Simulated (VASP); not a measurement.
# CsRu3B: results and run times by method

The system is a crystal of composition CsRu3B. A run at the r²SCAN level (5 atoms, 8×8×8 k mesh) finished in 4.6 min in VASP, with 1 MPI rank on an AMD EPYC (Zen 5). Every run below took under five minutes.

Cell: 5 atoms, space group Pm-3m, edges of 4.471 Å, angles of 90°, 17.87 Å³ per atom. Single points, computed with VASP 6.6.1. Each run used 1 MPI rank on an AMD EPYC (Zen 5).

| Method | Basis | k mesh | Gap (eV) | Pressure (GPa) | Net moment (μB) | Wall time | Notes |
| --- | --- | --- | --- | --- | --- | --- | --- |
| PBE | PAW (B, Cs_sv, Ru_pv), 500 eV | 4×4×4 | none | −9.7 | 1.39 | 3.8 min | spin-polarised; also populations and fields on a grid |
| r²SCAN | PAW (B, Cs_sv, Ru_pv), 550 eV | 8×8×8 | none | −11.3 | – | 4.6 min | no spin polarisation |

No ratio is drawn from the two times, since the runs differ in settings. The time of r²SCAN includes a first step with PBE, which took 56 s.

Each step of the r²SCAN run was launched with `mpirun -np 1 vasp_std > vasp.out`.

Times are wall-clock times, each measured once on a shared host, where other jobs can slow it. The results hold for the settings shown, and need not be converged.
